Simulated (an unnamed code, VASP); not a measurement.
# The cost of calculations on W3Zn

The system is a crystal of composition W3Zn. A relaxation of cell and atoms at the r²SCAN level (4 atoms, 10×10×10 k mesh) needed 32 min in VASP, with 1 MPI rank on an AMD EPYC (Zen 4).

Starting cell: 4 atoms, space group Pm-3m, edges of 4.542 Å, angles of 90°, 23.42 Å³ per atom. Relaxation of cell and atoms, computed with VASP 6.6.1. Settings: plane waves to 550 eV with PAW (W_sv, Zn); a 10×10×10 k mesh; no spin polarisation. r²SCAN took 32 min with 1 MPI rank on an AMD EPYC (Zen 4). Result: relaxed volume 23.57 Å³/atom, no gap.

The time of r²SCAN includes a first relaxation with PBE, which took 6.6 min.

Starting cell: 4 atoms, space group Pm-3m, edges of 3.930 Å, angles of 90°, 15.18 Å³ per atom. Relaxation of cell and atoms, run with the unnamed code. Settings: plane waves to 420 eV with PAW; a 4×4×4 k mesh; no spin polarisation; PBE. Result: relaxed volume 15.55 Å³/atom, no gap.

Each step of the r²SCAN run was launched with `mpirun -np 1 vasp_std > vasp.out`.

Times are wall-clock times, each measured once on a shared host, where other jobs can slow it. The unnamed code was a development build of December 2026. Results belong to these settings; their convergence is not shown here.
